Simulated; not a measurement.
# How long does r²SCAN take for Ru20?

The system is a slab of composition Ru20. A run at the r²SCAN+rVV10 level (20 atoms, 9×9×1 k mesh) finished in 6.2 s, on one NVIDIA H100 GPU and 2 threads of an AMD EPYC 7R13 (Zen 3).

Cell: 20 atoms, edges of 5.495, 5.495 and 28.539 Å, angles of 90°, 90° and 120°. Single point with forces, computed with an electronic-structure code. Settings: plane waves to 500 eV with PAW (an earlier set); a 9×9×1 k mesh; no spin polarisation. r²SCAN+rVV10 took 6.2 s on one NVIDIA H100 GPU and 2 threads of an AMD EPYC 7R13 (Zen 3). Result: no gap, largest force 0.600 eV/Å.

The forces show that the atoms are well away from equilibrium.

Another structure of this composition, at the start: 20 atoms, edges of 2.721, 4.293 and 36.996 Å, angles of 90°. Relaxation of the atoms, run with an electronic-structure code. Settings: plane waves to 420 eV with PAW; a 16×10×1 k mesh; no spin polarisation. PBE took 14 min on 4 threads of an Intel Xeon Platinum 8259CL (Cascade Lake). Result: no gap.

Times are wall-clock times, each measured once on a shared host, where other jobs can slow it. Other jobs may have used the GPU too. The times of the program are those of a development build of December 2026. The results hold for the settings shown, and need not be converged.
